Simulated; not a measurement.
# How long does CCSD(T) take for BSi2H3Cl?

BSi2H3Cl has 7 atoms, and is taken here with a charge of −1 and with spin multiplicity 1. A run at the CCSD(T)/def2-TZVPPD level (235 basis functions) needed 1.7 min, on 2 threads of an Arm Neoverse V2. Every run below took under five minutes.

Neighbour distances: Si–Si 2.36 Å, B–Cl 1.76 Å, B–Si 1.81 to 2.38 Å, Si–H 1.51 Å. Single points, computed with an electronic-structure code. Settings: def2-TZVPPD (235 functions). Hardware for each run: 2 threads of an Arm Neoverse V2.
- PBE-D4: 3.5 s; energy −1065.38639 hartree
- r²SCAN-D4: 7.5 s; energy −1065.80495 hartree
- B3LYP-D4: 5.5 s; energy −1065.97295 hartree
- PBE0-D4: 5.5 s; energy −1065.47770 hartree, HOMO–LUMO gap 3.81 eV
- ωB97M-V: 16 s; energy −1065.81644 hartree
- CCSD(T) (16 frozen orbitals): 1.7 min; energy −1064.44839 hartree, correlation energy −0.63806 hartree

On like hardware and at like settings, r²SCAN-D4 took about 2.1 times as long as PBE-D4, ωB97M-V about 4.6 times and CCSD(T) about 28 times.

The CCSD(T) run was launched with `dft run in.yaml --threads 2 --pin off --events-out ev --progress --plain --max-ram 4352MiB`.

Each time is the wall time of a single run on a shared host, where other jobs can slow it. The times of the program are those of a development build of December 2026. Unless noted, its times include a search for a lower state from other starts. Results belong to these settings; their convergence is not shown here.
